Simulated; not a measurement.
# How long does r²SCAN take for Hf2Bi3O2?

The system is a crystal of composition Hf2Bi3O2. A run at the r²SCAN level (7 atoms, 6×6×6 k mesh) finished in 1.7 min, on 1 thread of an Arm Neoverse V1. Every run below took under five minutes.

Cell: 7 atoms, space group Cmmm, edges of 6.085, 6.085 and 6.064 Å, angles of 90°, 90° and 111.5°, 29.85 Å³ per atom. Single points with forces and stress, computed with an electronic-structure code. Settings: a 6×6×6 k mesh; no spin polarisation. Each one ran with 1 thread of an Arm Neoverse V1.

| Method | Basis | Gap (eV) | Pressure (GPa) | Largest force (eV/Å) | Wall time | Notes |
| --- | --- | --- | --- | --- | --- | --- |
| PBE | PAW, 420 eV | none | 0.0 | 0.001 | 4.3 min | also bands on a path, DOS, Bader charges and populations |
| r²SCAN | PAW, 500 eV | none | −1.5 | 0.357 | 1.7 min |  |

No ratio is drawn from the two times, since the runs differ in settings.

The r²SCAN run was launched with `dft run input.yaml --threads 1 --pin off --max-ram 2560MiB --backend cpu --events-out ev --progress --plain --runs-dir out`.

Times are wall-clock times, each measured once on a host shared with other jobs, which makes it rough. The program was a development build of December 2026, and later builds may differ in speed. The results hold for the settings shown, and need not be converged.
